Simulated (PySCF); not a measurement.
# What BLYP and TPSSh cost for YbH4O2

YbH4O2 has 7 atoms, and is taken here with a charge of +2 and with spin multiplicity 1. A run at the TPSSh level (129 basis functions) finished in 11 s in PySCF, on 2 threads of an Arm Neoverse V1, building on an earlier run.

Neighbour distances: Yb–O 2.39 Å, O–H 0.97 Å. Single points with forces, run with PySCF 2.14.0. Settings: Yb lcecp-0-SVP with ECP60, O def2-SVP, H def2-SVP (79 functions); density fitting; 14 f electrons in the core, outside the multiplicity; started from an earlier run. Each one ran with 2 threads of an Arm Neoverse V1.

| Method | Energy (hartree) | HOMO–LUMO gap (eV) | Wall time |
| --- | --- | --- | --- |
| BLYP | −185.15145 | 5.43 | 3.7 s |
| HF | −184.08529 | 15.74 | 1.5 s |

No cost ratio is given, because of a start from an earlier run.

Another geometry was used too. Neighbour distances: Yb–O 2.30 Å, O–H 0.97 to 0.98 Å. Single point with forces, run with PySCF 2.14.0. Settings: Yb def2-SVP with ECP28, O def2-SVP, H def2-SVP (129 functions); density fitting; started from an earlier run. TPSSh took 11 s on 2 threads of an Arm Neoverse V1. Result: energy −1311.34968 hartree, HOMO–LUMO gap 3.67 eV.

The TPSSh run was launched with `OMP_NUM_THREADS=2 python run.py`.

Each time is the wall time of a single run on a host shared with other jobs, which makes it rough. Results belong to these settings; their convergence is not shown here.
